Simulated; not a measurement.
The cost of calculations on LiBe

LiBe has 2 atoms, and is taken here as neutral and with spin multiplicity 2. A run at the CCSD(T)/def2-QZVPP level (71 basis functions) took 2.3 s, on 4 threads of an Arm Neoverse V2.

Neighbour distances: Li–Be 2.58 Å. Single points, computed with an electronic-structure code. Settings: def2-QZVPP (71 functions); unrestricted.

Method   Energy (hartree)  Correlation energy (hartree)  Wall time  Hardware                    Notes
BLYP     −22.16207         –                             3.7 s      1 thread, Arm Neoverse V2
PBE      −22.11300         –                             3.0 s      1 thread, Arm Neoverse V2
B97M-V   −22.21187         –                             9.5 s      1 thread, Arm Neoverse V2
r²SCAN   −22.15137         –                             9.0 s      1 thread, Arm Neoverse V2
HF       −22.01110         –                             0.60 s     1 thread, Arm Neoverse V2
B3LYP    −22.18321         –                             1.3 s      1 thread, Arm Neoverse V2
PBE0     −22.12251         –                             1.2 s      1 thread, Arm Neoverse V2
ωB97M-V  −22.14619         –                             4.5 s      1 thread, Arm Neoverse V2
B2PLYP   −22.13219         –                             2.0 s      1 thread, Arm Neoverse V2   2 frozen orbitals
CCSD(T)  −22.06094         −0.04984                      2.3 s      4 threads, Arm Neoverse V2  2 frozen orbitals

No ratio to PBE is drawn for the higher levels, because of different hardware or searches for a lower state. The T1 diagnostic reaches 0.074, so coupled cluster is less dependable here than usual.

The CCSD(T) run was launched with:
    dft run in.yaml --threads 4 --pin off --events-out ev --progress --plain --max-ram 9574MiB

Times are wall-clock times, each measured once on a host shared with other jobs, which makes it rough. The times of the program are those of a development build of December 2026. Unless noted, its times include a search for a lower state from other starts. Results belong to these settings; their convergence is not shown here.
